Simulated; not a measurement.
# CH5GeInO: results and run times by method

CH5GeInO has 9 atoms, and is taken here as neutral and with spin multiplicity 1. A run at the r²SCAN-D4/def2-SVP level (111 basis functions) needed 2.6 s, on 2 threads of an Intel Xeon at 2.7 GHz.

Neighbour distances include: In–Ge 3.23 Å, In–O 2.46 Å, Ge–C 2.08 Å, C–O 1.45 Å. Single points, run with an electronic-structure code. Hardware for each run: 2 threads of an Intel Xeon at 2.7 GHz.

| Method | Basis | Energy (hartree) | Wall time | Notes |
| --- | --- | --- | --- | --- |
| r²SCAN-D4 | def2-SVP (111 functions) | −2383.11394 | 2.6 s | no search from other starts; core potential |
| HF | STO-3G (60 functions) | −7848.69806 | 0.95 s |  |

No cost ratio is given, since the runs differ in settings.

The r²SCAN-D4/def2-SVP run was launched with `dft run input.yaml --threads 2 --pin off --max-ram 4350MiB --events-out events.jsonl --progress --plain --runs-dir runs`.

Each time is the wall time of a single run on a shared host, where other jobs can slow it. The program was a development build of December 2026, and later builds may differ in speed. Unless noted, its times include a search for a lower state from other starts. The results hold for the settings shown, and need not be converged.
